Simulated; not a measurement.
# What PBE and CCSD(T) cost for CH7BFNSi

CH7BFNSi (SMILES B[Si](C)(N)F) has 12 atoms, and is taken here as neutral and with spin multiplicity 1. A run at the CCSD(T)/def2-TZVPP level (264 basis functions) finished in 3.2 min, on 4 threads of an Arm Neoverse V1. Every run below took under five minutes.

Neighbour distances include: Si–F 1.62 Å, Si–N 1.71 Å, Si–C 1.86 Å, B–Si 2.01 Å. Single points, computed with an electronic-structure code. Each run used 4 threads of an Arm Neoverse V1.

| Method | Basis | Energy (hartree) | Correlation energy (hartree) | HOMO–LUMO gap (eV) | Dipole (D) | Wall time | Notes |
| --- | --- | --- | --- | --- | --- | --- | --- |
| PBE-D4 | def2-TZVPP (264 functions) | −511.02180 | – | 3.14 | 1.90 | 2.7 s | also forces |
| r²SCAN-D4 | def2-TZVPP (264 functions) | −511.29615 | – | 3.75 | 1.87 | 5.0 s | also forces |
| PBE0-D4 | def2-TZVPP (264 functions) | −511.07210 | – | 5.49 | – | 3.1 s |  |
| ωB97M-V | def2-TZVPP (264 functions) | −511.32766 | – | 9.73 | 1.81 | 12 s | also forces |
| ωB97X-V | def2-TZVPP (264 functions) | −511.32497 | – | 10.15 | – | 8.5 s |  |
| B2PLYP | def2-TZVPP (264 functions) | −511.15487 | – | – | – | 6.0 s | 9 frozen orbitals |
| MP2 | def2-QZVPP (508 functions) | −510.58737 | −0.92577 | – | – | 25 s | 9 frozen orbitals |
| CCSD(T) | def2-TZVPP (264 functions) | −510.57708 | −0.93557 | – | – | 3.2 min | 9 frozen orbitals |

On like hardware and at like settings, r²SCAN-D4/def2-TZVPP took about 1.9 times as long as PBE-D4/def2-TZVPP, and ωB97M-V/def2-TZVPP about 4.5 times. No ratio to PBE-D4/def2-TZVPP is drawn for the other higher levels, since the runs differ in settings.

The CCSD(T)/def2-TZVPP run was launched with `dft run in.yaml --threads 4 --pin off --events-out ev --progress --plain --max-ram 10444MiB`.

Each time is the wall time of a single run on a shared host, where other jobs can slow it. The program was a development build of December 2026, and later builds may differ in speed. Unless noted, its times include a search for a lower state from other starts. The results hold for the settings shown, and need not be converged.
